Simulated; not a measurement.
# The cost of calculations on C4H5BClN

C4H5BClN (SMILES NB1C=CC(Cl)=C1) has 12 atoms, and is taken here as neutral and with spin multiplicity 1. A run at the CCSD(T)/def2-SVP level (127 basis functions) finished in 23 s, on 2 threads of an Intel Xeon Platinum 8259CL (Cascade Lake). Every run below took under a minute.

Neighbour distances include: C–Cl 1.72 Å, C–C 1.34 to 1.50 Å, B–N 1.39 Å, B–C 1.58 to 1.59 Å. Single points, computed with an electronic-structure code. Each run used 2 threads of an Intel Xeon Platinum 8259CL (Cascade Lake).
- MP2 (def2-TZVPP, 298 functions; 11 frozen orbitals): 15 s; energy −694.24635 hartree, correlation energy −1.11645 hartree
- CCSD(T) (def2-SVP, 127 functions; 11 frozen orbitals): 23 s; energy −693.69665 hartree, correlation energy −0.98618 hartree

No ratio is drawn from the two times, since the runs differ in settings.

Another geometry was used too. Neighbour distances include: C–Cl 1.72 Å, C–C 1.34 to 1.48 Å, B–N 1.38 Å, B–C 1.58 Å. Single point, computed with an electronic-structure code. Settings: def2-SVP (127 functions); no search from other starts. r²SCAN-D4 took 2.5 s on 2 threads of an Intel Xeon Platinum 8259CL (Cascade Lake). Result: energy −694.76399 hartree, HOMO–LUMO gap 2.72 eV.

The CCSD(T)/def2-SVP run was launched with `dft run input.yaml --threads 2 --pin off --max-ram 5220MiB --events-out events.jsonl --progress --plain --runs-dir runs`.

Each time is the wall time of a single run on a shared host, where other jobs can slow it. The program was a development build of December 2026, and later builds may differ in speed. Unless noted, its times include a search for a lower state from other starts. Results belong to these settings; their convergence is not shown here.
